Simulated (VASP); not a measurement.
# How long does PBE0 take for VGeO3?

The system is a periodic cell of composition VGeO3. A run at the PBE0 level (5 atoms, 2×2×2 k mesh) needed 8.4 min in VASP, with 1 MPI rank on an Intel Xeon Platinum 8488C (Sapphire Rapids).

Cell: 5 atoms, edges of 3.586, 3.586 and 3.602 Å, angles of 90°, 9.26 Å³ per atom. Single point with forces, stress, populations and fields on a grid, run with VASP 6.6.1. Settings: plane waves to 520 eV with PAW (Ge_d, O, V_sv); a 2×2×2 k mesh; spin-polarised. PBE0 took 8.4 min with 1 MPI rank on an Intel Xeon Platinum 8488C (Sapphire Rapids). Result: no gap, pressure 41.5 GPa, net moment 0.50 μB.

The time of PBE0 includes a first step with PBE, which took 22 s.

Another cell: 10 atoms, edges of 5.151, 5.163 and 5.163 Å, angles of 59.8°, 60.1° and 60.1°, 9.71 Å³ per atom. Single point with forces, stress and populations, computed with VASP 6.6.1. Settings: plane waves to 600 eV with PAW (Ge_d, O, V_sv); a 5×5×5 k mesh; spin-polarised; symmetry off. LDA+U (U = 6.47 eV on V, 3.79 eV on O) took 12 min with 4 MPI ranks on an AMD EPYC 7R13 (Zen 3). Result: no gap, pressure 25.2 GPa, net moment 2.00 μB.

A busy host probably lengthened the run of LDA+U.

Each step of the PBE0 run was launched with `mpirun -np 1 vasp_std > vasp.out`.

Times are wall-clock times, each measured once on a host shared with other jobs, which makes it rough. The 2×2×2 mesh is coarse, and a denser one would cost more. Results belong to these settings; their convergence is not shown here.
